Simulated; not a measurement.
# Timings for LaGaO3: r²SCAN and HSE06

The system is a periodic cell of composition LaGaO3. A run at the HSE06 level (40 atoms, 1×1×1 k mesh) finished in 38 s, on one NVIDIA H100 GPU and 2 threads of an AMD EPYC 7R13 (Zen 3). Every run below took under a minute.

Cell: 40 atoms, space group P1, edges of 7.776 Å, angles of 90°, 11.75 Å³ per atom. Single points with forces, populations and analysis of states, run with an electronic-structure code. Settings: a 1×1×1 k mesh; no spin polarisation.

| Method | Basis | Gap (eV) | Largest force (eV/Å) | Wall time | Hardware | Notes |
| --- | --- | --- | --- | --- | --- | --- |
| r²SCAN | PAW, 500 eV | 3.48 | 4.734 | 30 s | 2 threads, AMD EPYC 7R13 (Zen 3) | also fields on a grid |
| HSE06 | PAW, 420 eV | 4.49 | 4.797 | 38 s | 1 × NVIDIA H100 + 2 threads, AMD EPYC 7R13 (Zen 3) |  |

No ratio is drawn from the two times, since the runs differ in hardware and settings. The forces show that the atoms are well away from equilibrium.

The HSE06 run was launched with `dft run in.yaml --threads 2 --pin off --max-ram 30400MiB --runs-dir r --events-out ev --progress --plain --backend cuda --devices 0, --max-vram 18GiB`.

Times are wall-clock times, each measured once on a host shared with other jobs, which makes it rough. Other jobs may have used the GPU too. The times of the program are those of a development build of December 2026. Gaps are read on the k mesh, which can miss the band edges. The 1×1×1 mesh is coarse, and a denser one would cost more. The results hold for the settings shown, and need not be converged.
